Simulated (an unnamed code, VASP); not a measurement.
# How long does HSE06 take for Ca4Pb4S8?

The system is an interface cell of composition Ca4Pb4S8. A run at the HSE06 level (16 atoms, 4×4×1 k mesh) took 16 s in the unnamed code, on one NVIDIA H100 GPU and 2 threads of an AMD EPYC 7R13 (Zen 3).

Cell: 16 atoms, edges of 4.249, 4.249 and 23.208 Å, angles of 90°. Single point, run with the unnamed code. Settings: plane waves to 420 eV with PAW (an earlier set); a 4×4×1 k mesh; no spin polarisation. HSE06 took 16 s on one NVIDIA H100 GPU and 2 threads of an AMD EPYC 7R13 (Zen 3). Result: gap 1.61 eV.

The cell is the same as above. Single point with forces and stress, computed with VASP 6.6.1. Settings: plane waves to 400 eV with PAW (Ca_sv, Pb_d, S); a 6×6×2 k mesh; no spin polarisation; PBE. Result: gap 1.11 eV, largest force 0.012 eV/Å.

Times are wall-clock times, each measured once on a host shared with other jobs, which makes it rough. Other jobs may have used the GPU too. The times of the unnamed code are those of a development build of December 2026. Gaps lie between the cell's highest filled and lowest empty level on the k mesh. The results hold for the settings shown, and need not be converged.
